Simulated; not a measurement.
# What r²SCAN and CCSD(T) cost for Si2NH2F2

Si2NH2F2 (SMILES F[Si]N[SiH]F) has 7 atoms, and is taken here as neutral and with spin multiplicity 2. A run at the CCSD(T)/def2-SVP level (88 basis functions) took 9.6 s, on 2 threads of an Intel Xeon 6975P-C (Granite Rapids). Every run below took under ten seconds.

Neighbour distances: Si–F 1.63 to 1.65 Å, Si–N 1.74 to 1.75 Å, Si–H 1.50 Å, N–H 1.02 Å. Single points, run with an electronic-structure code. Settings: unrestricted. Each one ran with 2 threads of an Intel Xeon 6975P-C (Granite Rapids).

| Method | Basis | Energy (hartree) | Correlation energy (hartree) | Wall time | Notes |
| --- | --- | --- | --- | --- | --- |
| MP2 | def2-TZVPP (205 functions) | −833.51445 | −0.89966 | 6.6 s | 13 frozen orbitals |
| CCSD(T) | def2-SVP (88 functions) | −832.80783 | −0.73666 | 9.6 s | 13 frozen orbitals |

No cost ratio is given, since the runs differ in settings.

Another geometry was used too. Neighbour distances: Si–F 1.63 to 1.65 Å, Si–N 1.72 to 1.73 Å, Si–H 1.45 Å, N–H 1.01 Å. Single point, computed with an electronic-structure code. Settings: def2-SVP (88 functions); unrestricted; no search from other starts. r²SCAN-D4 took 1.5 s on 2 threads of an Intel Xeon 6975P-C (Granite Rapids). Result: energy −834.16588 hartree.

The CCSD(T)/def2-SVP run was launched with `dft run input.yaml --threads 2 --pin off --max-ram 4350MiB --events-out events.jsonl --progress --plain --runs-dir runs`.

Each time is the wall time of a single run on a shared host, where other jobs can slow it. The times of the program are those of a development build of December 2026. Unless noted, its times include a search for a lower state from other starts. Results belong to these settings; their convergence is not shown here.
